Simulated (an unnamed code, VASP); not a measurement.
# How long does PBE0 take for SrPb?

The system is a crystal of composition SrPb. A run at the PBE0 level (2 atoms, 3×3×3 k mesh) needed 66 s in VASP, with 1 MPI rank on an Intel Xeon Platinum 8488C (Sapphire Rapids).

Cell: 2 atoms, space group Pm-3m, edges of 4.154 Å, angles of 90°, 35.83 Å³ per atom. Single points with forces, stress and populations, computed with the unnamed code. Settings: an 8×8×8 k mesh; no spin polarisation. Each one ran with 2 threads of an Arm Neoverse V2.

| Method | Basis | Gap (eV) | Pressure (GPa) | Notes |
| --- | --- | --- | --- | --- |
| LDA | PAW, 420 eV | none | −3.0 |  |
| PBEsol | PAW, 420 eV | none | −1.7 |  |
| r²SCAN | PAW, 500 eV | none | −0.7 | also fields on a grid |

No ratio to LDA is drawn for r²SCAN, since the runs differ in settings.

Another cell: 2 atoms, space group Pm-3m, edges of 4.076 Å, angles of 90°, 33.86 Å³ per atom. Single point, run with VASP 6.6.1. Settings: plane waves to 400 eV with PAW (Pb_d, Sr_sv); a 3×3×3 k mesh; no spin polarisation. PBE0 took 66 s with 1 MPI rank on an Intel Xeon Platinum 8488C (Sapphire Rapids). Result: no gap, pressure 0.3 GPa.

The time of PBE0 includes a first step with PBE, which took 3.5 s.

Starting cell: 2 atoms, space group Pm-3m, edges of 4.244 Å, angles of 90°, 38.21 Å³ per atom. Relaxation of cell and atoms, run with the unnamed code. Settings: plane waves to 500 eV with PAW; a 10×10×10 k mesh; no spin polarisation; r²SCAN. Result: relaxed volume 34.72 Å³/atom, no gap.

Each step of the PBE0 run was launched with `mpirun -np 1 vasp_std > vasp.out`.

Each time is the wall time of a single run on a shared host, where other jobs can slow it. The 3×3×3 mesh is coarse, and a denser one would cost more. Results belong to these settings; their convergence is not shown here.
